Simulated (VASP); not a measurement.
# What PBE and r²SCAN cost for Li2Ti3SnP6O24

The system is a periodic cell of composition Li2Ti3SnP6O24. A run at the r²SCAN level (36 atoms, 3×3×3 k mesh) took 46 min in VASP, with 1 MPI rank on an Intel Xeon 6975P-C (Granite Rapids).

Cell: 36 atoms, space group R3, edges of 8.685 Å, angles of 59.8°, 12.80 Å³ per atom. Single points with forces, stress and field gradients, run with VASP 6.6.1. Settings: a 3×3×3 k mesh; no spin polarisation.

| Method | Basis | Gap (eV) | Pressure (GPa) | Largest force (eV/Å) | Wall time | Hardware |
| --- | --- | --- | --- | --- | --- | --- |
| LDA | PAW (Li_sv, O, P, Sn_d, Ti_sv), 650 eV | 2.50 | −8.5 | 0.445 | 2.5 min | 1 × NVIDIA H100 + 1 MPI rank, AMD EPYC 7R13 (Zen 3) |
| PBE | PAW (Li_sv, O, P, Sn_d, Ti_sv), 650 eV | 2.55 | −0.4 | 0.121 | 3.4 min | 1 × NVIDIA H100 + 1 MPI rank, AMD EPYC 7R13 (Zen 3) |
| r²SCAN | PAW (Li_sv, O, P, Sn_d, Ti_sv), 520 eV | 2.95 | – | 0.577 | 46 min | 1 MPI rank, Intel Xeon 6975P-C (Granite Rapids) |

No ratio to PBE is drawn for r²SCAN, since the runs differ in hardware and settings. The time of r²SCAN includes a first step with PBE, which took 11 min. A busy host probably lengthened the run of PBE.

Each step of the r²SCAN run was launched with `mpirun -np 1 vasp_std > vasp.out`.

Each time is the wall time of a single run on a host shared with other jobs, which makes it rough. Other jobs may have used the GPU too. Gaps are read on the k mesh, which can miss the band edges. Results belong to these settings; their convergence is not shown here.
